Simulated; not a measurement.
# AlPH3ClF2: results and run times by method

AlPH3ClF2 has 8 atoms, and is taken here as neutral and with spin multiplicity 1. A geometry optimisation at the PBE0-D4/def2-SVP level (97 basis functions) took 31 s, on 2 threads of an AMD EPYC 7R43 (Zen 3).

Neighbour distances at the start: Al–Cl 2.18 Å, Al–F 1.65 Å, P–H 1.43 Å. No bond of normal length joins AlClF2 and PH3, which come within 2.58 Å. Geometry optimisation, run with an electronic-structure code. Settings: def2-SVP (97 functions). PBE0-D4 took 31 s on 2 threads of an AMD EPYC 7R43 (Zen 3). Result: energy −1244.60924 hartree, dipole 2.32 D.

Neighbour distances at the start: Al–Cl 2.09 Å, Al–F 1.67 to 1.68 Å, P–H 1.43 to 1.45 Å. No bond of normal length joins AlClF2 and PH3, which come within 2.13 Å. Geometry optimisation, run with an electronic-structure code. Settings: def2-SVP (97 functions). PBE-D4 took 28 s on 2 threads of an Arm Neoverse V1. Result: energy −1244.51515 hartree, dipole 2.41 D.

The PBE0-D4 run was launched with `dft run input.yaml --threads 2 --pin off --max-ram 3072MiB --backend cpu --events-out ev --progress --plain --runs-dir out`.

Times are wall-clock times, each measured once on a host shared with other jobs, which makes it rough. The program was a development build of December 2026, and later builds may differ in speed. Unless noted, its times include a search for a lower state from other starts. The results hold for the settings shown, and need not be converged.
